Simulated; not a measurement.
The cost of calculations on C15H10N6S4

C15H10N6S4 (SMILES CN(C)c1ncc(-c2ncc(-c3ncc(-c4ncc(C#N)s4)s3)s2)s1) has 35 atoms, and is taken here as neutral and with spin multiplicity 3, which need not be its ground state. A run at the PBE0-D4/def2-TZVP level (859 basis functions) finished in 12 s, on one NVIDIA H100 GPU and 2 threads of an AMD EPYC 7R13 (Zen 3). Every run below took under five minutes.

Neighbour distances: C–S 1.75 to 1.78 Å, C–N 1.18 to 1.45 Å, C–C 1.39 to 1.44 Å, C–H 1.10 to 1.12 Å. Single points, run with an electronic-structure code. Settings: unrestricted; no search from other starts; density fitting. Hardware for each run: one NVIDIA H100 GPU and 2 threads of an AMD EPYC 7R13 (Zen 3).

Method   Basis                         Energy (hartree)  Dipole (D)  Wall time  Notes
LDA      ANO-RCC-VTZP (906 functions)  −2490.69440       13.34       74 s       also forces
PBE-D4   def2-TZVP (859 functions)     −2497.52919       –           9.5 s      started from an earlier run
PBE0-D4  def2-TZVP (859 functions)     −2497.64186       –           12 s

No ratio to PBE-D4/def2-TZVP is drawn for PBE0-D4/def2-TZVP, since the runs differ in settings.

The PBE0-D4/def2-TZVP run was launched with:
    dft run in.yaml --threads 2 --pin off --events-out ev --progress --plain --max-ram 32768MiB --backend cuda --devices 0, --max-vram 18GiB

Times are wall-clock times, each measured once on a host shared with other jobs, which makes it rough. Other jobs may have used the GPU too. The program was a development build of December 2026, and later builds may differ in speed. The results hold for the settings shown, and need not be converged.
